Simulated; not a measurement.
The cost of calculations on C3H6BNO

C3H6BNO (SMILES CB(C)N=C=O) has 12 atoms, and is taken here as neutral and with spin multiplicity 1. A run at the CCSD(T)/def2-TZVPP level (270 basis functions) took 3.3 min, on 4 threads of an Arm Neoverse V2. Every run below took under five minutes.

Neighbour distances include: C–O 1.17 Å, C–N 1.19 Å, B–N 1.43 Å, B–C 1.56 to 1.57 Å. Single points, run with an electronic-structure code. Each run used 4 threads of an Arm Neoverse V2.

Method     Basis                       Energy (hartree)  Correlation energy (hartree)  HOMO–LUMO gap (eV)  Dipole (D)  Wall time  Notes
BLYP-D4    def2-TZVPP (270 functions)  −272.85754        –                             4.85                –           1.9 s
revPBE-D4  def2-TZVPP (270 functions)  −272.87646        –                             4.84                –           1.8 s
B97M-V     def2-TZVPP (270 functions)  −272.91719        –                             5.59                –           7.0 s
r²SCAN-D4  def2-TZVPP (270 functions)  −272.77784        –                             5.42                2.10        3.9 s      also forces
BHLYP-D4   def2-TZVPP (270 functions)  −272.78162        –                             9.53                –           2.7 s
HSE06-D4   def2-TZVPP (270 functions)  −272.59577        –                             6.35                –           2.6 s
PBE0-D4    def2-TZVPP (270 functions)  −272.61101        –                             7.13                –           2.4 s
B2PLYP     def2-TZVPP (270 functions)  −272.70752        –                             –                   –           4.8 s      6 frozen orbitals
MP2        def2-QZVPP (522 functions)  −272.36699        −1.08349                      –                   –           20 s       6 frozen orbitals
RPA@PBE    def2-TZVPP (270 functions)  −272.83198        −1.62428                      –                   –           4.8 s      6 frozen orbitals
CCSD(T)    def2-TZVPP (270 functions)  −272.36022        −1.08867                      –                   –           3.3 min    6 frozen orbitals

With matching settings and hardware, B2PLYP/def2-TZVPP took about 2.5 times as long as BLYP-D4/def2-TZVPP, RPA@PBE/def2-TZVPP about 2.5 times and CCSD(T)/def2-TZVPP about 100 times. No ratio to BLYP-D4/def2-TZVPP is drawn for r²SCAN-D4/def2-TZVPP or MP2/def2-QZVPP, since the runs differ in settings.

The CCSD(T)/def2-TZVPP run was launched with:
    dft run in.yaml --threads 4 --pin off --events-out ev --progress --plain --max-ram 10444MiB

Times are wall-clock times, each measured once on a shared host, where other jobs can slow it. The program was a development build of December 2026, and later builds may differ in speed. Unless noted, its times include a search for a lower state from other starts. The results hold for the settings shown, and need not be converged.
